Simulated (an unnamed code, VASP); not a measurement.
# Ni8Ga6Al8P6: results and run times by method

The system is an interface cell of composition Ni8Ga6Al8P6. A relaxation of the atoms at the r²SCAN+rVV10 level (28 atoms, 10×8×1 k mesh) finished in 34 s in the unnamed code, on one NVIDIA H100 GPU and 2 threads of an AMD EPYC 7R13 (Zen 3).

Starting cell: 28 atoms, edges of 3.844, 5.437 and 30.448 Å, angles of 90°. Relaxation of the atoms, run with the unnamed code. Settings: plane waves to 500 eV with PAW (an earlier set); a 10×8×1 k mesh; no spin polarisation. r²SCAN+rVV10 took 34 s on one NVIDIA H100 GPU and 2 threads of an AMD EPYC 7R13 (Zen 3). Result: no gap.

Another structure of this composition: 28 atoms, edges of 3.812, 5.391 and 30.312 Å, angles of 90°. Single point with forces and stress, run with VASP 6.6.1. Settings: plane waves to 520 eV with PAW (Al, Ga_d, Ni, P); a 10×6×1 k mesh; no spin polarisation; LDA. Result: no gap, largest force 0.032 eV/Å.

Times are wall-clock times, each measured once on a shared host, where other jobs can slow it. Other jobs may have used the GPU too. The times of the unnamed code are those of a development build of December 2026. Results belong to these settings; their convergence is not shown here.
